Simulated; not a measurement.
# How long does MP2 take for Ge3H2O7?

Ge3H2O7 has 12 atoms, and is taken here as neutral and with spin multiplicity 1. A run at the MP2/def2-SVP level (204 basis functions) took 14 s, on 4 threads of an Intel Xeon at 2.5 GHz, building on an earlier run. Every run below took under a minute.

Neighbour distances include: Ge–Ge 2.81 to 2.99 Å, Ge–O 1.63 to 2.26 Å, O–O 1.47 Å, Ge–H 1.51 Å. Single points, run with an electronic-structure code. Settings: no search from other starts. Each run used 4 threads of an Intel Xeon at 2.5 GHz.

| Method | Basis | Energy (hartree) | Correlation energy (hartree) | HOMO–LUMO gap (eV) | Wall time | Notes |
| --- | --- | --- | --- | --- | --- | --- |
| PBE-D4 | def2-TZVP (373 functions) | −6757.67397 | – | 3.29 | 13 s | started from an earlier run |
| B97M-V | def2-TZVP (373 functions) | −6757.80225 | – | 3.98 | 37 s | started from an earlier run |
| r²SCAN-D4 | def2-TZVP (373 functions) | −6758.86551 | – | 3.85 | 22 s | started from an earlier run |
| HF | 6-31G (148 functions) | −6750.12482 | – | 13.15 | 4.9 s |  |
| B3LYP-D4 | 6-31G (148 functions) | −6757.79574 | – | 5.00 | 8.0 s |  |
| PBE0-D4 | def2-TZVP (373 functions) | −6757.79198 | – | 5.95 | 36 s | started from an earlier run |
| MP2 | def2-SVP (204 functions) | −6752.09635 | −1.97081 | – | 14 s | 34 frozen orbitals; started from an earlier run |

With matching settings and hardware, B3LYP-D4/6-31G took about 1.6 times as long as HF/6-31G. No ratio to HF/6-31G is drawn for PBE0-D4/def2-TZVP or MP2/def2-SVP, since the runs differ in settings.

The MP2/def2-SVP run was launched with `dft run in.yaml --threads 4 --pin off --events-out ev --progress --plain --max-ram 6963MiB`.

Each time is the wall time of a single run on a host shared with other jobs, which makes it rough. The times of the program are those of a development build of December 2026. Results belong to these settings; their convergence is not shown here.
